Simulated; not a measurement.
What PBE and MP2 cost for AlNHClF

AlNHClF has 5 atoms, and is taken here as neutral and with spin multiplicity 2. A run at the MP2/def2-TZVP level (142 basis functions) took 9.0 s, on 1 thread of an Arm Neoverse V1. Every run below took under a minute.

Neighbour distances: Al–Cl 2.08 Å, Al–F 1.66 Å, Al–N 1.77 Å, N–H 1.02 Å. Single points, computed with an electronic-structure code. Settings: def2-TZVP (142 functions); unrestricted. Each run used 1 thread of an Arm Neoverse V1.

Method  Energy (hartree)  Correlation energy (hartree)  Wall time  Notes
PBE     −857.53309        –                             10 s
HF      −856.11662        –                             16 s
B3LYP   −858.05949        –                             12 s
MP2     −856.78398        −0.66736                      9.0 s      12 frozen orbitals

No ratio to PBE is drawn for B3LYP or MP2, because of searches for a lower state.

The MP2 run was launched with:
    dft run molecule.yaml --threads 1 --pin off --max-ram 3480MiB --events-out events.jsonl --progress --plain --runs-dir runs

Times are wall-clock times, each measured once on a shared host, where other jobs can slow it. The times of the program are those of a development build of December 2026. Unless noted, its times include a search for a lower state from other starts. Results belong to these settings; their convergence is not shown here.
